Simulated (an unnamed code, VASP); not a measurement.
# The cost of calculations on OsAl2

The system is a crystal of composition OsAl2. A run at the HSE06 level (3 atoms, 8×8×8 k mesh) finished in 1.8 min in the unnamed code, on 4 threads of an Arm Neoverse V1.

Cell: 3 atoms, space group I4/mmm, edges of 4.716 Å, angles of 140.9°, 140.9° and 56.5°, 13.80 Å³ per atom. Single points with forces and stress, computed with the unnamed code. Settings: no spin polarisation.
- PBE (plane waves to 420 eV with PAW; 8×8×8 mesh): 0.61 s on 4 threads of an Arm Neoverse V2; gap 0.47 eV, pressure 4.2 GPa, largest force 0.109 eV/Å
- r²SCAN (plane waves to 500 eV with PAW; 12×12×12 mesh; also bands on a path): 4.5 s on 4 threads of an Arm Neoverse V1; gap 0.52 eV, pressure 0.0 GPa, largest force 0.001 eV/Å
- HSE06 (plane waves to 420 eV with PAW; 8×8×8 mesh; also bands on a path): 1.8 min on 4 threads of an Arm Neoverse V1; gap 1.17 eV, pressure −1.3 GPa, largest force 0.101 eV/Å

No ratio to PBE is drawn for r²SCAN or HSE06, since the runs differ in hardware and settings. The gap is 0.70 eV wider with HSE06 than with PBE.

Starting cell: 3 atoms, space group I4/mmm, edges of 4.740 Å, angles of 140.8°, 140.8° and 56.7°, 14.09 Å³ per atom. Relaxations of cell and atoms, run with VASP 6.6.1. Settings: a 10×10×10 k mesh; no spin polarisation. Each one ran with 1 MPI rank on an Intel Xeon 6975P-C (Granite Rapids).
- PBEsol (plane waves to 600 eV with PAW (Al, Os)): relaxed volume 13.78 Å³/atom, gap 0.32 eV
- r²SCAN (plane waves to 660 eV with PAW (Al, Os)): relaxed volume 13.78 Å³/atom, gap 0.50 eV

The HSE06 run was launched with `dft run input.yaml --threads 4 --pin off --max-ram 4608MiB --backend cpu --events-out ev --progress --plain --runs-dir out`.

Each time is the wall time of a single run on a host shared with other jobs, which makes it rough. The unnamed code was a development build of December 2026, and later builds may differ in speed. Gaps are read on the k mesh, which can miss the band edges. Results belong to these settings; their convergence is not shown here.
